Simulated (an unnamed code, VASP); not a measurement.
# Li2AuI3 at 2 levels of theory: results, times and hardware

The system is a crystal of composition Li2AuI3. A relaxation of cell and atoms at the r²SCAN+rVV10 level (6 atoms, 6×6×6 k mesh) took 6.0 min in the unnamed code, on 2 threads of an Intel Xeon Platinum 8259CL (Cascade Lake).

Starting cell: 6 atoms, space group Imm2, edges of 7.734 Å, angles of 145.7°, 60.1° and 132.3°, 31.84 Å³ per atom. Relaxation of cell and atoms, run with the unnamed code. Further output: fields on a grid. Settings: plane waves to 500 eV with PAW; a 6×6×6 k mesh; no spin polarisation. r²SCAN+rVV10 took 6.0 min on 2 threads of an Intel Xeon Platinum 8259CL (Cascade Lake). Result: relaxed volume 32.12 Å³/atom, gap 2.31 eV.

The cell is the same as at the start above. Single point with forces, stress and fields on a grid, run with VASP 6.6.1. Settings: plane waves to 750 eV with PAW (Au, I, Li_sv); a 6×6×6 k mesh; no spin polarisation. PBEsol result: gap 1.90 eV, pressure 0.0 GPa, largest force 0.014 eV/Å.

The r²SCAN+rVV10 run was launched with `dft run input.yaml --threads 2 --pin off --max-ram 2211MiB --backend cpu --events-out ev --progress --plain --runs-dir out`.

Each time is the wall time of a single run on a shared host, where other jobs can slow it. The times of the unnamed code are those of a development build of December 2026. Gaps are read on the k mesh, which can miss the band edges. The results hold for the settings shown, and need not be converged.
